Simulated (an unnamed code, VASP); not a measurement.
# The cost of calculations on SiO2

The system is a slab of composition SiO2. A run at the G₀W₀@PBEsol level (3 atoms, 6×6×1 k mesh) needed 19 min in VASP, with 1 MPI rank on an AMD EPYC (Zen 5).

Cell: 3 atoms, edges of 2.599, 2.599 and 28.129 Å, angles of 90°, 90° and 120°. Single points, run with VASP 6.6.1. Settings: no spin polarisation.

| Method | Basis | k mesh | Gap (eV) | Largest force (eV/Å) | Wall time | Hardware | Notes |
| --- | --- | --- | --- | --- | --- | --- | --- |
| LDA | PAW (O, Si), 520 eV | 12×12×1 | 3.40 | 0.110 | 1.7 min | 1 MPI rank, Intel Xeon Platinum 8259CL (Cascade Lake) | also forces and stress |
| PBE | PAW (O, Si), 520 eV | 12×12×1 | 3.46 | 0.777 | 83 s | 1 MPI rank, Intel Xeon Platinum 8259CL (Cascade Lake) | also forces, stress and fields on a grid |
| r²SCAN | PAW (O, Si), 520 eV | 12×12×1 | 4.22 | 0.046 | 9.1 min | 1 MPI rank, Intel Xeon Platinum 8259CL (Cascade Lake) | also forces and stress |
| HSE06 | PAW (O, Si), 520 eV | 9×9×1 | 5.29 | 0.248 | 17 min | 1 MPI rank, AMD EPYC (Zen 5) | also forces and stress |
| PBE0 | PAW (O, Si), 520 eV | 9×9×1 | 6.05 | 0.246 | 31 min | 1 MPI rank, AMD EPYC 7R13 (Zen 3) | also forces, stress and fields on a grid |
| G₀W₀@PBEsol | PAW (O_GW, Si_GW), 500 eV | 6×6×1 | 7.43 | – | 19 min | 1 MPI rank, AMD EPYC (Zen 5) | 69 bands; screening to 100 eV; PRECFOCK = Fast |
| G₀W₀@r²SCAN | PAW (O_GW, Si_GW), 500 eV | 12×12×1 | 7.41 | – | 65 min | 1 MPI rank, Intel Xeon | 69 bands; screening to 60 eV; PRECFOCK = Fast |

With matching settings and hardware, r²SCAN took about 5.4 times as long as LDA. No ratio to LDA is drawn for the other higher levels, since the runs differ in hardware and settings. From PBE to r²SCAN the gap goes from 3.46 to 4.22 eV. The 7.43 eV of G₀W₀@PBEsol is a quasiparticle gap; its starting point has 3.42 eV. The times of r²SCAN, HSE06 and PBE0 include a first step with PBE, which took 63 s, 19 s and 20 s. Of the 65 min for G₀W₀@r²SCAN, the GW step itself took 13 min.

Another structure of this composition, at the start: 3 atoms, edges of 2.624, 2.624 and 28.129 Å, angles of 90°, 90° and 120°. Relaxations of the atoms and part of the cell, computed with the unnamed code. Settings: a 12×12×1 k mesh; no spin polarisation. Each run used one NVIDIA H100 GPU and 2 threads of an AMD EPYC 7R13 (Zen 3).

| Method | Basis | Gap (eV) | Notes |
| --- | --- | --- | --- |
| LDA | PAW, 420 eV | 3.62 | also fields on a grid |
| r²SCAN | PAW, 500 eV | 4.27 |  |

Starting cell: 3 atoms, edges of 2.599, 2.599 and 28.129 Å, angles of 90°, 90° and 120°. Relaxation of the atoms and part of the cell, run with the unnamed code. Settings: plane waves to 420 eV with PAW; a 9×9×1 k mesh; no spin polarisation. HSE06 result: gap 5.41 eV.

Each step of the G₀W₀@PBEsol run was launched with `mpirun -np 1 vasp_std > vasp.out`.

Times are wall-clock times, each measured once on a host shared with other jobs, which makes it rough. Gaps lie between the cell's highest filled and lowest empty level on the k mesh. The results hold for the settings shown, and need not be converged.
